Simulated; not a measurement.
# What PBE and PBE0 cost for C4H14GaN

C4H14GaN has 20 atoms, and is taken here as neutral and with spin multiplicity 3, which need not be its ground state. A run at the PBE0-D4/def2-TZVP level (287 basis functions) needed 58 s, on 4 threads of an Arm Neoverse V2. Every run below took under a minute.

Neighbour distances include: Ga–N 2.16 Å, C–N 1.46 to 1.48 Å, C–C 1.51 Å, Ga–H 1.58 to 1.59 Å. Single points, run with an electronic-structure code. Settings: def2-TZVP (287 functions); unrestricted; no search from other starts. Hardware for each run: 4 threads of an Arm Neoverse V2.
- PBE-D4 (started from an earlier run): 10 s; energy −2139.71156 hartree
- r²SCAN-D4 (started from an earlier run): 39 s; energy −2140.14773 hartree
- PBE0-D4: 58 s; energy −2139.77695 hartree

No ratio to PBE-D4 is drawn for r²SCAN-D4 or PBE0-D4, because of different settings or a start from an earlier run.

The PBE0-D4 run was launched with `dft run in.yaml --threads 4 --pin off --events-out ev --progress --plain --max-ram 4787MiB`.

Each time is the wall time of a single run on a shared host, where other jobs can slow it. The times of the program are those of a development build of December 2026. The results hold for the settings shown, and need not be converged.
